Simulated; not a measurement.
How long does r²SCAN take for CdSi2NH7O?

CdSi2NH7O has 12 atoms, and is taken here as neutral and with spin multiplicity 3, which need not be its ground state. A run at the r²SCAN-D4/def2-SVP level (130 basis functions) finished in 8.1 s, on 2 threads of an Arm Neoverse V2. Every run below took under ten seconds.

Neighbour distances include: Cd–Si 2.59 Å, Cd–N 2.30 Å, Si–N 1.71 Å, N–O 1.47 Å. No bond of normal length joins CdSi2NH5O, H and H, which come within 0.85 Å. Single points, run with an electronic-structure code. Settings: unrestricted. Hardware for each run: 2 threads of an Arm Neoverse V2.

Method     Basis                     Energy (hartree)  Wall time  Notes
r²SCAN-D4  def2-SVP (130 functions)  −880.32450        8.1 s      no search from other starts; core potential
HF         STO-3G (62 functions)     −6114.20418       5.4 s

No cost ratio is given, since the runs differ in settings.

The r²SCAN-D4/def2-SVP run was launched with:
    dft run input.yaml --threads 2 --pin off --max-ram 6090MiB --events-out events.jsonl --progress --plain --runs-dir runs

Times are wall-clock times, each measured once on a shared host, where other jobs can slow it. The times of the program are those of a development build of December 2026. Unless noted, its times include a search for a lower state from other starts. The results hold for the settings shown, and need not be converged.
